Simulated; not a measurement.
# What HF and r²SCAN cost for AlSiH4SF

AlSiH4SF (SMILES [F][AlH][SiH2]S) has 8 atoms, and is taken here as neutral and with spin multiplicity 1. A run at the r²SCAN-D4/def2-SVP level (88 basis functions) took 6.3 s, on 1 thread of an AMD EPYC (Zen 3).

Neighbour distances include: Si–S 2.18 Å, Al–Si 2.42 Å, Al–F 1.65 Å, S–H 1.33 Å. Single points, run with an electronic-structure code. Hardware for each run: 1 thread of an AMD EPYC (Zen 3).
- r²SCAN-D4 (def2-SVP, 88 functions; no search from other starts): 6.3 s; energy −1031.94675 hartree
- HF (STO-3G, 36 functions): 0.94 s; energy −1018.21065 hartree

No ratio is drawn from the two times, since the runs differ in settings.

The r²SCAN-D4/def2-SVP run was launched with `dft run input.yaml --threads 1 --pin off --max-ram 2610MiB --events-out events.jsonl --progress --plain --runs-dir runs`.

Times are wall-clock times, each measured once on a host shared with other jobs, which makes it rough. The program was a development build of December 2026, and later builds may differ in speed. Unless noted, its times include a search for a lower state from other starts. Results belong to these settings; their convergence is not shown here.
